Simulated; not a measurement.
# C8H6O: results and run times by method

C8H6O (SMILES C#CC1=CC=C(C=O)C1) has 15 atoms, and is taken here as neutral and with spin multiplicity 1. A run at the CCSD(T)/def2-SVP level (156 basis functions) needed 2.3 min, on 2 threads of an Arm Neoverse V1.

Neighbour distances: C–O 1.21 Å, C–C 1.22 to 1.50 Å, C–H 1.07 to 1.12 Å. Single points, run with an electronic-structure code. Hardware for each run: 2 threads of an Arm Neoverse V1.
- MP2 (def2-TZVPP, 363 functions; 9 frozen orbitals): 33 s; energy −382.81122 hartree, correlation energy −1.46960 hartree
- CCSD(T) (def2-SVP, 156 functions; 9 frozen orbitals): 2.3 min; energy −382.22251 hartree, correlation energy −1.30871 hartree

No cost ratio is given, since the runs differ in settings.

Another geometry was used too. Neighbour distances: C–O 1.21 Å, C–C 1.20 to 1.50 Å, C–H 1.05 to 1.11 Å. Single point, run with an electronic-structure code. Settings: def2-SVP (156 functions); no search from other starts. r²SCAN-D4 took 4.8 s on 2 threads of an Arm Neoverse V1. Result: energy −383.07722 hartree, HOMO–LUMO gap 2.73 eV.

The CCSD(T)/def2-SVP run was launched with `dft run input.yaml --threads 2 --pin off --max-ram 5220MiB --events-out events.jsonl --progress --plain --runs-dir runs`.

Times are wall-clock times, each measured once on a host shared with other jobs, which makes it rough. The program was a development build of December 2026, and later builds may differ in speed. Unless noted, its times include a search for a lower state from other starts. The results hold for the settings shown, and need not be converged.
